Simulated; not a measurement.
# AlSiH4O at 6 levels of theory: results, times and hardware

AlSiH4O has 7 atoms, and is taken here as neutral and with spin multiplicity 2. A run at the CCSD(T)/def2-TZVPP level (171 basis functions) finished in 61 s, on 2 threads of an Arm Neoverse V2. Every run below took under five minutes.

Neighbour distances: Al–Si 2.43 Å, Si–O 2.02 Å, Al–H 1.59 to 1.66 Å, O–H 0.96 to 1.00 Å. Single points, computed with an electronic-structure code. Settings: def2-TZVPP (171 functions); unrestricted. Hardware for each run: 2 threads of an Arm Neoverse V2.
- PBE-D4: 2.9 s; energy −609.15560 hartree
- r²SCAN-D4: 8.0 s; energy −609.42315 hartree
- B3LYP-D4: 3.9 s; energy −609.57251 hartree
- PBE0-D4: 3.9 s; energy −609.20254 hartree
- ωB97M-V: 13 s; energy −609.44433 hartree
- CCSD(T) (11 frozen orbitals): 61 s; energy −608.49935 hartree, correlation energy −0.48973 hartree

No ratio to PBE-D4 is drawn for the higher levels, because of different settings or searches for a lower state.

The CCSD(T) run was launched with `dft run in.yaml --threads 2 --pin off --events-out ev --progress --plain --max-ram 4352MiB`.

Times are wall-clock times, each measured once on a host shared with other jobs, which makes it rough. The times of the program are those of a development build of December 2026. Unless noted, its times include a search for a lower state from other starts. The results hold for the settings shown, and need not be converged.
